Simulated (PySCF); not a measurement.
# The cost of calculations on HfH2O2

HfH2O2 has 5 atoms, and is taken here with a charge of +2 and with spin multiplicity 1. A run at the B3LYP level (70 basis functions) took 1.8 s in PySCF, on 2 threads of an Arm Neoverse V1, building on an earlier run.

Neighbour distances: Hf–O 1.81 Å, O–H 0.98 Å. Single points with forces, run with PySCF 2.14.0. Settings: Hf def2-SVP with ECP60, O def2-SVP, H def2-SVP (70 functions); density fitting; started from an earlier run. Hardware for each run: 2 threads of an Arm Neoverse V1.

| Method | Energy (hartree) | HOMO–LUMO gap (eV) | Wall time |
| --- | --- | --- | --- |
| B3LYP | −198.90669 | 5.73 | 1.8 s |
| TPSSh | −198.89116 | 5.25 | 2.7 s |

No ratio is drawn from the two times, because of a start from an earlier run.

The B3LYP run was launched with `OMP_NUM_THREADS=2 python run.py`.

Each time is the wall time of a single run on a shared host, where other jobs can slow it. Results belong to these settings; their convergence is not shown here.
